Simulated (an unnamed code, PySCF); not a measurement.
# C3H8O2S at 10 levels of theory: results, times and hardware

C3H8O2S (SMILES CCS(C)(=O)=O) has 14 atoms, and is taken here as neutral and with spin multiplicity 1. A run at the CCSD(T)/def2-TZVPP level (309 basis functions) needed 6.5 s in the unnamed code, on one NVIDIA H100 GPU and 2 threads of an AMD EPYC 7R13 (Zen 3).

Neighbour distances: S–O 1.44 Å, C–S 1.77 to 1.78 Å, C–C 1.51 Å, C–H 1.09 Å. Single points, computed with the unnamed code. Each run used one NVIDIA H100 GPU and 2 threads of an AMD EPYC 7R13 (Zen 3).

| Method | Basis | Energy (hartree) | Correlation energy (hartree) | HOMO–LUMO gap (eV) | Dipole (D) | Wall time | Notes |
| --- | --- | --- | --- | --- | --- | --- | --- |
| PBE-D4 | def2-TZVPP (309 functions) | −667.41442 | – | 6.84 | 4.30 | 6.5 s | also forces |
| r²SCAN-D4 | def2-TZVPP (309 functions) | −667.72919 | – | 7.88 | 4.46 | 3.8 s | also forces |
| B3LYP-D4 | def2-TZVPP (309 functions) | −667.92921 | – | 8.51 | 4.57 | 4.8 s | also forces |
| PBE0-D4 | def2-TZVPP (309 functions) | −667.45998 | – | 9.07 | – | 5.5 s |  |
| ωB97X-V | def2-TZVPP (309 functions) | −667.74793 | – | 13.30 | – | 4.0 s |  |
| B2PLYP | def2-TZVPP (309 functions) | −667.55335 | – | – | – | 5.5 s | 10 frozen orbitals |
| MP2 | def2-QZVPP (595 functions) | −666.92759 | −1.28302 | – | – | 9.0 s | 10 frozen orbitals |
| CCSD(T) | def2-TZVPP (309 functions) | −666.89810 | −1.28011 | – | – | 6.5 s | 10 frozen orbitals |

No ratio to PBE-D4/def2-TZVPP is drawn for the higher levels, because of different settings or a GPU on a shared host. A busy host probably lengthened the runs of PBE-D4/def2-TZVPP, B3LYP-D4/def2-TZVPP and PBE0-D4/def2-TZVPP.

Another geometry was used too. Neighbour distances: S–O 1.46 Å, C–S 1.78 to 1.80 Å, C–C 1.52 Å, C–H 1.10 Å. NMR calculations, computed with PySCF 2.14.0 (with in-house routines). Settings: density fitting.

| Method | Basis | Mean C shielding (ppm) | Mean H shielding (ppm) | HOMO–LUMO gap (eV) | Notes |
| --- | --- | --- | --- | --- | --- |
| PBE | pcSseg-1 (149 functions) | 144.3 | 29.01 | 6.76 |  |
| PBE0 | def2-TZVP (240 functions) | 152.7 | 29.34 | 8.96 | also field gradients |

The CCSD(T)/def2-TZVPP run was launched with `dft run in.yaml --threads 2 --pin off --events-out ev --progress --plain --max-ram 32768MiB --backend cuda --devices 0, --max-vram 18GiB`.

Times are wall-clock times, each measured once on a host shared with other jobs, which makes it rough. Other jobs may have used the GPU too. The unnamed code was a development build of December 2026, and later builds may differ in speed. Unless noted, its times include a search for a lower state from other starts. Results belong to these settings; their convergence is not shown here.
